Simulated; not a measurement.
# How long does BHLYP take for CH6BF2NO?

CH6BF2NO has 12 atoms, and is taken here as neutral and with spin multiplicity 1. A geometry optimisation at the BHLYP/def2-SVP level (114 basis functions) needed 19 s, on 4 threads of an AMD EPYC 9R45 (Zen 5). Every run below took under a minute.

Neighbour distances at the start include: B–F 1.31 to 1.32 Å, B–O 1.37 Å, C–N 1.44 Å, O–H 0.95 Å. No bond of normal length joins BHOF2 and CH5N, which come within 2.22 Å. Geometry optimisation, computed with an electronic-structure code. Settings: def2-SVP (114 functions). BHLYP took 19 s on 4 threads of an AMD EPYC 9R45 (Zen 5). Result: energy −395.94826 hartree, dipole 4.66 D.

Neighbour distances at the start include: B–F 1.33 to 1.34 Å, B–O 1.43 Å, C–N 1.46 Å, O–H 0.98 Å. No bond of normal length joins BHOF2 and CH5N, which come within 2.27 Å. Geometry optimisation, run with an electronic-structure code. Settings: 6-31G* (102 functions). PBE-D4 took 23 s on 2 threads of an Intel Xeon Platinum 8259CL (Cascade Lake). Result: energy −395.94506 hartree, dipole 2.52 D.

The BHLYP/def2-SVP run was launched with `dft run input.yaml --threads 4 --pin off --max-ram 5120MiB --backend cpu --events-out ev --progress --plain --runs-dir out`.

Each time is the wall time of a single run on a shared host, where other jobs can slow it. The times of the program are those of a development build of December 2026. Unless noted, its times include a search for a lower state from other starts. The results hold for the settings shown, and need not be converged.
